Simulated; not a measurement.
# CuSiNH6: results and run times by method

CuSiNH6 has 9 atoms, and is taken here with a charge of −1 and with spin multiplicity 2. A run at the PBE0-D4/def2-TZVPD level (182 basis functions) needed 4.1 s, on 4 threads of an Intel Xeon at 2.6 GHz, building on an earlier run. Every run below took under ten seconds.

Neighbour distances: Cu–Si 2.27 Å, Cu–N 2.01 Å, Si–H 1.50 Å, N–H 1.01 Å. Single points, computed with an electronic-structure code. Settings: def2-TZVPD (182 functions); unrestricted; no search from other starts; started from an earlier run. Hardware for each run: 4 threads of an Intel Xeon at 2.6 GHz.

| Method | Energy (hartree) | Wall time |
| --- | --- | --- |
| PBE-D4 | −1987.98179 | 2.6 s |
| r²SCAN-D4 | −1988.36689 | 4.7 s |
| PBE0-D4 | −1988.00455 | 4.1 s |

No ratio to PBE-D4 is drawn for r²SCAN-D4 or PBE0-D4, because of a start from an earlier run. The highest filled level lies above zero in at least one run, where the extra charge is then held only by the finite basis.

The PBE0-D4 run was launched with `dft run in.yaml --threads 4 --pin off --events-out ev --progress --plain --max-ram 3916MiB`.

Each time is the wall time of a single run on a shared host, where other jobs can slow it. The program was a development build of December 2026, and later builds may differ in speed. The results hold for the settings shown, and need not be converged.
